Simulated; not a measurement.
AlH3OF: results and run times by method

AlH3OF has 6 atoms, and is taken here with a charge of +1 and with spin multiplicity 1. A run at the CCSD(T)/def2-TZVPP level (146 basis functions) finished in 14 s, on 2 threads of an Arm Neoverse V1. Every run below took under a minute.

Neighbour distances: Al–F 1.60 Å, Al–O 1.61 Å, O–H 0.96 Å. No bond of normal length joins AlHOF, H and H, which come within 0.78 Å. Single points, run with an electronic-structure code. Settings: def2-TZVPP (146 functions). Hardware for each run: 2 threads of an Arm Neoverse V1.

Method     Energy (hartree)  Correlation energy (hartree)  HOMO–LUMO gap (eV)  Wall time  Notes
PBE-D4     −418.86728        –                             –                   1.1 s
r²SCAN-D4  −419.07988        –                             –                   2.5 s
B3LYP-D4   −419.21190        –                             –                   1.5 s
PBE0-D4    −418.88879        –                             8.35                1.9 s
ωB97M-V    −419.11453        –                             –                   5.0 s
CCSD(T)    −418.47572        −0.60387                      –                   14 s       7 frozen orbitals

On like hardware and at like settings, r²SCAN-D4 took about 2.3 times as long as PBE-D4, ωB97M-V about 4.5 times and CCSD(T) about 12 times.

The CCSD(T) run was launched with:
    dft run in.yaml --threads 2 --pin off --events-out ev --progress --plain --max-ram 4352MiB

Times are wall-clock times, each measured once on a shared host, where other jobs can slow it. The program was a development build of December 2026, and later builds may differ in speed. Unless noted, its times include a search for a lower state from other starts. Results belong to these settings; their convergence is not shown here.
